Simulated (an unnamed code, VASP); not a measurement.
# Ag2TlN: PBEsol and r²SCAN

The system is a crystal of composition Ag2TlN. A relaxation of cell and atoms at the r²SCAN+rVV10 level (8 atoms, 6×6×4 k mesh) took 6.1 min in the unnamed code, on 4 threads of an Arm Neoverse V1.

Starting cell: 8 atoms, space group Cc, edges of 6.327, 6.327 and 5.943 Å, angles of 115.1°, 115.1° and 41.9°, 17.69 Å³ per atom. Relaxation of cell and atoms, run with the unnamed code. Settings: plane waves to 500 eV with PAW; a 6×6×4 k mesh; no spin polarisation. r²SCAN+rVV10 took 6.1 min on 4 threads of an Arm Neoverse V1. Result: relaxed volume 17.82 Å³/atom, gap 0.63 eV.

The cell is the same as at the start above. Single point with forces and stress, run with VASP 6.6.1. Settings: plane waves to 600 eV with PAW (Ag, N, Tl_d); a 4×4×4 k mesh; no spin polarisation; PBEsol. Result: gap 0.36 eV, pressure −0.1 GPa, largest force 0.012 eV/Å.

The r²SCAN+rVV10 run was launched with `dft run input.yaml --threads 4 --pin off --max-ram 4608MiB --backend cpu --events-out ev --progress --plain --runs-dir out`.

Each time is the wall time of a single run on a host shared with other jobs, which makes it rough. The times of the unnamed code are those of a development build of December 2026. Gaps are read on the k mesh, which can miss the band edges. The results hold for the settings shown, and need not be converged.
